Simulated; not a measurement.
# HfTiCN at 3 levels of theory: results, times and hardware

The system is a crystal of composition HfTiCN. A run at the HSE06 level (4 atoms, 7×7×7 k mesh) needed 2.3 min, on 4 threads of an Intel Xeon Platinum 8375C (Ice Lake). Every run below took under five minutes.

Cell: 4 atoms, space group R3m, edges of 5.446 Å, angles of 33.7°, 11.06 Å³ per atom. Single points with forces, computed with an electronic-structure code.
- PBE (plane waves to 420 eV with PAW; 10×10×10 mesh; no spin polarisation; also stress and fields on a grid): 9.6 s on 2 threads of an Arm Neoverse V2; no gap, pressure 0.4 GPa, largest force 0.139 eV/Å
- PBEsol (plane waves to 420 eV with PAW; 12×12×12 mesh; spin-polarised; also stress and populations): 14 s on 4 threads of an Intel Xeon 6975P-C (Granite Rapids); no gap, pressure −7.1 GPa, largest force 0.102 eV/Å
- HSE06 (plane waves to 600 eV with PAW; 7×7×7 mesh; no spin polarisation): 2.3 min on 4 threads of an Intel Xeon Platinum 8375C (Ice Lake); no gap, largest force 0.189 eV/Å

No ratio to PBE is drawn for HSE06, since the runs differ in hardware and settings.

The HSE06 run was launched with `dft run input.yaml --threads 4 --pin off --max-ram 14336MiB --backend cpu --events-out ev --progress --plain --runs-dir out`.

Each time is the wall time of a single run on a host shared with other jobs, which makes it rough. The program was a development build of December 2026, and later builds may differ in speed. With spin, its times can include a search for a lower state. Some runs may not have reached the lowest state. Results belong to these settings; their convergence is not shown here.
